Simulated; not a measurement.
# C2H4BN: results and run times by method

C2H4BN has 8 atoms, and is taken here with a charge of +1 and with spin multiplicity 2. A run at the CCSD(T)/def2-TZVPP level (180 basis functions) took 7.5 min, on 2 threads of an AMD EPYC 7B13 (Zen 3). Every run below took under ten minutes.

Neighbour distances include: C–N 1.31 Å, C–C 1.47 Å, B–N 1.43 Å, B–C 1.45 Å. Single points, computed with an electronic-structure code. Settings: unrestricted. Each one ran with 2 threads of an AMD EPYC 7B13 (Zen 3).

| Method | Basis | Energy (hartree) | Correlation energy (hartree) | Wall time | Notes |
| --- | --- | --- | --- | --- | --- |
| PBE-D4 | def2-TZVPP (180 functions) | −157.68098 | – | 2.2 s |  |
| r²SCAN-D4 | def2-TZVPP (180 functions) | −157.79362 | – | 5.0 s |  |
| B3LYP-D4 | def2-TZVPP (180 functions) | −157.89883 | – | 3.4 s |  |
| PBE0-D4 | def2-TZVPP (180 functions) | −157.69248 | – | 3.2 s |  |
| ωB97M-V | def2-TZVPP (180 functions) | −157.81658 | – | 9.0 s |  |
| B2PLYP | def2-TZVPP (180 functions) | −157.74689 | – | 5.5 s | 4 frozen orbitals |
| MP2 | def2-QZVPP (348 functions) | −157.51612 | −0.60638 | 19 s | 4 frozen orbitals |
| CCSD(T) | def2-TZVPP (180 functions) | −157.53224 | −0.62973 | 7.5 min | 4 frozen orbitals |

No ratio to PBE-D4/def2-TZVPP is drawn for the higher levels, because of different settings or searches for a lower state.

The CCSD(T)/def2-TZVPP run was launched with `dft run in.yaml --threads 2 --pin off --events-out ev --progress --plain --max-ram 4352MiB`.

Times are wall-clock times, each measured once on a host shared with other jobs, which makes it rough. The times of the program are those of a development build of December 2026. Unless noted, its times include a search for a lower state from other starts. Results belong to these settings; their convergence is not shown here.
